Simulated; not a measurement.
# Timings for SiTeO2: HF and r²SCAN

SiTeO2 (SMILES O=[Si]=[Te]=O) has 4 atoms, and is taken here as neutral and with spin multiplicity 1. A run at the r²SCAN-D4/def2-SVP level (72 basis functions) finished in 1.8 s, on 1 thread of an Arm Neoverse V2.

Neighbour distances: Si–Te 2.44 Å, Te–O 1.82 Å, Si–O 1.50 Å. Single points, computed with an electronic-structure code. Each one ran with 1 thread of an Arm Neoverse V2.
- r²SCAN-D4 (def2-SVP, 72 functions; no search from other starts; core potential): 1.8 s; energy −707.66283 hartree
- HF (STO-3G, 46 functions): 0.66 s; energy −6980.18939 hartree

No ratio is drawn from the two times, since the runs differ in settings.

The r²SCAN-D4/def2-SVP run was launched with `dft run input.yaml --threads 1 --pin off --max-ram 2610MiB --events-out events.jsonl --progress --plain --runs-dir runs`.

Times are wall-clock times, each measured once on a host shared with other jobs, which makes it rough. The program was a development build of December 2026, and later builds may differ in speed. Unless noted, its times include a search for a lower state from other starts. Results belong to these settings; their convergence is not shown here.
